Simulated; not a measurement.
# C5H9N: results and run times by method

C5H9N (SMILES C#CCCCN) has 15 atoms, and is taken here as neutral and with spin multiplicity 1. A run at the CCSD(T)/def2-SVP level (129 basis functions) took 13 s, on 2 threads of an Intel Xeon Gold 6455B (Sapphire Rapids). Every run below took under a minute.

Neighbour distances: C–N 1.46 Å, C–C 1.22 to 1.54 Å, N–H 1.02 Å, C–H 1.07 to 1.11 Å. Single points, computed with an electronic-structure code. Each one ran with 2 threads of an Intel Xeon Gold 6455B (Sapphire Rapids).
- MP2 (def2-TZVPP, 312 functions; 6 frozen orbitals): 6.3 s; energy −250.09214 hartree, correlation energy −1.03943 hartree
- CCSD(T) (def2-SVP, 129 functions; 6 frozen orbitals): 13 s; energy −249.71707 hartree, correlation energy −0.94250 hartree

No ratio is drawn from the two times, since the runs differ in settings.

Another geometry was used too. Neighbour distances: C–N 1.46 Å, C–C 1.20 to 1.53 Å, N–H 1.01 to 1.02 Å, C–H 1.05 to 1.10 Å. Single point, run with an electronic-structure code. Settings: def2-SVP (129 functions); no search from other starts. r²SCAN-D4 took 1.2 s on 2 threads of an Intel Xeon Gold 6455B (Sapphire Rapids). Result: energy −250.28096 hartree, HOMO–LUMO gap 6.47 eV.

The CCSD(T)/def2-SVP run was launched with `dft run input.yaml --threads 2 --pin off --max-ram 5220MiB --events-out events.jsonl --progress --plain --runs-dir runs`.

Times are wall-clock times, each measured once on a host shared with other jobs, which makes it rough. The times of the program are those of a development build of December 2026. Unless noted, its times include a search for a lower state from other starts. Results belong to these settings; their convergence is not shown here.
